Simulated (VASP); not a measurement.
What PBE and HSE06 cost for PoS2

The system is a crystal of composition PoS2. A run at the HSE06 level (3 atoms, 6×6×6 k mesh) took 12 min in VASP, with 4 MPI ranks on an Intel Xeon 6975P-C (Granite Rapids).

Cell: 3 atoms, space group Fm-3m, edges of 4.722 Å, angles of 60°, 24.82 Å³ per atom. Single points, run with VASP 6.6.1. Settings: no spin polarisation.

Method  Basis                  k mesh  Gap (eV)  Pressure (GPa)  Wall time  Hardware
PBE     PAW (Po_d, S), 500 eV  4×4×4   none      −0.1            12 s       1 MPI rank, Intel Xeon Platinum 8375C (Ice Lake)
HSE06   PAW (Po_d, S), 400 eV  6×6×6   0.21      −3.4            12 min     4 MPI ranks, Intel Xeon 6975P-C (Granite Rapids)

No cost ratio is given, since the runs differ in hardware and settings. The time of HSE06 includes a first step with PBE, which took 4.5 s.

Each step of the HSE06 run was launched with:
    mpirun -np 4 vasp_std > vasp.out

Each time is the wall time of a single run on a host shared with other jobs, which makes it rough. Gaps are read on the k mesh, which can miss the band edges. Results belong to these settings; their convergence is not shown here.
